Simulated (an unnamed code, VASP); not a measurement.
# YHSe: results and run times by method

The system is a crystal of composition YHSe. A relaxation of cell and atoms at the r²SCAN+rVV10 level (6 atoms, 6×6×4 k mesh) needed 33 min in VASP, with 1 MPI rank on an AMD EPYC (Zen 5).

Starting cell: 6 atoms, space group P4/nmm, edges of 3.821, 3.821 and 6.650 Å, angles of 90°, 16.18 Å³ per atom. Relaxation of cell and atoms, computed with VASP 6.6.1. Settings: plane waves to 550 eV with PAW (H, Se, Y_sv); a 6×6×4 k mesh; no spin polarisation. r²SCAN+rVV10 took 33 min with 1 MPI rank on an AMD EPYC (Zen 5). Result: relaxed volume 16.72 Å³/atom, gap 0.40 eV.

The time of r²SCAN+rVV10 includes a first relaxation with PBE, which took 5.6 min.

Starting cell: 6 atoms, space group P4/nmm, edges of 3.807, 3.807 and 6.569 Å, angles of 90°, 15.87 Å³ per atom. Relaxation of cell and atoms, computed with the unnamed code. Settings: plane waves to 420 eV with PAW; a 4×4×4 k mesh; no spin polarisation; PBE. Result: relaxed volume 22.93 Å³/atom, gap 0.25 eV.

Each step of the r²SCAN+rVV10 run was launched with `mpirun -np 1 vasp_std > vasp.out`.

Each time is the wall time of a single run on a host shared with other jobs, which makes it rough. Gaps are read on the k mesh, which can miss the band edges. The results hold for the settings shown, and need not be converged.
